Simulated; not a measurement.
# The cost of calculations on C3H11FGeSi

C3H11FGeSi (SMILES C[CH2][GeH]([F])[CH2][SiH3]) has 17 atoms, and is taken here as neutral and with spin multiplicity 1. A run at the CCSD(T)/def2-SVP level (161 basis functions) finished in 49 s, on 4 threads of an Arm Neoverse V1. Every run below took under a minute.

Neighbour distances include: Ge–F 1.76 Å, Ge–C 1.95 Å, Si–C 1.88 Å, C–C 1.52 Å. Single points, run with an electronic-structure code. Each run used 4 threads of an Arm Neoverse V1.

| Method | Basis | Energy (hartree) | Correlation energy (hartree) | Wall time | Notes |
| --- | --- | --- | --- | --- | --- |
| MP2 | def2-TZVPP (368 functions) | −2585.07184 | −1.17072 | 12 s | 18 frozen orbitals |
| CCSD(T) | def2-SVP (161 functions) | −2584.32238 | −1.04785 | 49 s | 18 frozen orbitals |

No ratio is drawn from the two times, since the runs differ in settings.

Another geometry was used too. Neighbour distances include: Ge–F 1.78 Å, Ge–C 1.98 to 1.99 Å, Si–C 1.90 Å, C–C 1.52 Å. Single point, computed with an electronic-structure code. Settings: def2-SVP (161 functions); no search from other starts. r²SCAN-D4 took 2.5 s on 4 threads of an Arm Neoverse V1. Result: energy −2586.65062 hartree.

The CCSD(T)/def2-SVP run was launched with `dft run input.yaml --threads 4 --pin off --max-ram 7830MiB --events-out events.jsonl --progress --plain --runs-dir runs`.

Times are wall-clock times, each measured once on a shared host, where other jobs can slow it. The times of the program are those of a development build of December 2026. Unless noted, its times include a search for a lower state from other starts. Results belong to these settings; their convergence is not shown here.
